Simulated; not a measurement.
Sn2H3Cl2F at 2 levels of theory: results, times and hardware

Sn2H3Cl2F has 8 atoms, and is taken here as neutral and with spin multiplicity 1. A run at the r²SCAN-D4/def2-SVP level (117 basis functions) needed 3.3 s, on 2 threads of an Arm Neoverse V2. Every run below took under ten seconds.

Neighbour distances: Sn–Cl 2.33 to 2.34 Å, Sn–F 2.38 Å. No bond of normal length joins Sn2Cl2F, H, H and H, which come within 0.83 Å. Single points, run with an electronic-structure code. Hardware for each run: 2 threads of an Arm Neoverse V2.

Method     Basis                     Energy (hartree)  HOMO–LUMO gap (eV)  Wall time  Notes
r²SCAN-D4  def2-SVP (117 functions)  −1450.43803       3.41                3.3 s      no search from other starts; core potential
HF         STO-3G (80 functions)     −12935.50458      –                   1.6 s

No ratio is drawn from the two times, since the runs differ in settings.

The r²SCAN-D4/def2-SVP run was launched with:
    dft run input.yaml --threads 2 --pin off --max-ram 4350MiB --events-out events.jsonl --progress --plain --runs-dir runs

Each time is the wall time of a single run on a shared host, where other jobs can slow it. The program was a development build of December 2026, and later builds may differ in speed. Unless noted, its times include a search for a lower state from other starts. The results hold for the settings shown, and need not be converged.
